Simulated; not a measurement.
# Timings for C3HNNa: HF and r²SCAN

C3HNNa has 6 atoms, and is taken here as neutral and with spin multiplicity 2. A run at the r²SCAN-D4/def2-SVP level (76 basis functions) needed 2.8 s, on 2 threads of an Arm Neoverse V1. Every run below took under ten seconds.

Neighbour distances include: Na–N 2.66 Å, Na–C 2.31 to 2.61 Å, C–N 1.24 to 1.30 Å, C–C 1.23 Å. Single points, computed with an electronic-structure code. Settings: unrestricted. Each run used 2 threads of an Arm Neoverse V1.

| Method | Basis | Energy (hartree) | Wall time | Notes |
| --- | --- | --- | --- | --- |
| r²SCAN-D4 | def2-SVP (76 functions) | −331.47720 | 2.8 s | no search from other starts |
| HF | STO-3G (30 functions) | −326.16438 | 0.40 s |  |

No ratio is drawn from the two times, since the runs differ in settings. ⟨S²⟩ of the unrestricted determinant reaches 1.10, against 0.75 for a pure spin state.

The r²SCAN-D4/def2-SVP run was launched with `dft run input.yaml --threads 2 --pin off --max-ram 4350MiB --events-out events.jsonl --progress --plain --runs-dir runs`.

Each time is the wall time of a single run on a host shared with other jobs, which makes it rough. The program was a development build of December 2026, and later builds may differ in speed. Unless noted, its times include a search for a lower state from other starts. The results hold for the settings shown, and need not be converged.
